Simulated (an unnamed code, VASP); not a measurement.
# Al3BAs4 at 4 levels of theory: results, times and hardware

The system is a crystal of composition Al3BAs4. A run at the HSE06 level (8 atoms, 4×2×2 k mesh) finished in 58 s in the unnamed code, on 4 threads of an Arm Neoverse V2.

Cell: 8 atoms, space group Amm2, edges of 3.856, 6.733 and 6.733 Å, angles of 70.2°, 90° and 90°, 20.57 Å³ per atom. Single points with forces, stress and bands on a path, run with the unnamed code. Settings: no spin polarisation. Hardware for each run: 4 threads of an Arm Neoverse V2.

| Method | Basis | k mesh | Gap (eV) | Pressure (GPa) | Largest force (eV/Å) | Wall time | Notes |
| --- | --- | --- | --- | --- | --- | --- | --- |
| PBE | PAW, 420 eV | 6×4×4 | 0.49 | 1.8 | 0.146 | 14 s | also fields on a grid |
| r²SCAN | PAW, 500 eV | 6×4×4 | 0.75 | 0.0 | 0.001 | 11 s |  |
| HSE06 | PAW, 420 eV | 4×2×2 | 1.20 | −0.1 | 0.140 | 58 s |  |
| PBE0 | PAW, 420 eV | 4×2×2 | 1.88 | −0.2 | 0.132 | 61 s | also fields on a grid |

No ratio to PBE is drawn for r²SCAN, HSE06 or PBE0, since the runs differ in settings.

Starting cell: 8 atoms, space group Amm2, edges of 3.884, 6.784 and 6.784 Å, angles of 70.2°, 90° and 90°, 21.03 Å³ per atom. Relaxation of cell and atoms, computed with VASP 6.6.1. Settings: plane waves to 550 eV with PAW (Al, As, B); a 6×4×4 k mesh; no spin polarisation; r²SCAN. Result: relaxed volume 20.56 Å³/atom, gap 0.75 eV.

r²SCAN includes a first relaxation with PBE.

The HSE06 run was launched with `dft run input.yaml --threads 4 --pin off --max-ram 6451MiB --backend cpu --events-out ev --progress --plain --runs-dir out`.

Each time is the wall time of a single run on a host shared with other jobs, which makes it rough. The times of the unnamed code are those of a development build of December 2026. Gaps are read on the k mesh, which can miss the band edges. Results belong to these settings; their convergence is not shown here.
